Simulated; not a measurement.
The cost of calculations on TaBi3O7

The system is a periodic cell of composition TaBi3O7. A relaxation of cell and atoms at the r²SCAN level (11 atoms, 6×6×2 k mesh) needed 32 min, on 1 thread of an Arm Neoverse V1.

Starting cell: 11 atoms, space group P1, edges of 3.769, 3.925 and 12.882 Å, angles of 81.6°, 81.7° and 61.9°, 15.07 Å³ per atom. Relaxations of cell and atoms, computed with an electronic-structure code. Settings: no spin polarisation. Each one ran with 1 thread of an Arm Neoverse V1.

Method  Basis        k mesh  Relaxed volume (Å³/atom)  Gap (eV)  Wall time
PBE     PAW, 420 eV  8×8×2   15.82                     1.94      71 min
r²SCAN  PAW, 500 eV  6×6×2   15.31                     2.18      32 min

No cost ratio is given, since the runs differ in settings.

The r²SCAN run was launched with:
    dft run input.yaml --threads 1 --pin off --max-ram 3072MiB --backend cpu --events-out ev --progress --plain --runs-dir out

Each time is the wall time of a single run on a host shared with other jobs, which makes it rough. The times of the program are those of a development build of December 2026. Gaps are read on the k mesh, which can miss the band edges. Results belong to these settings; their convergence is not shown here.
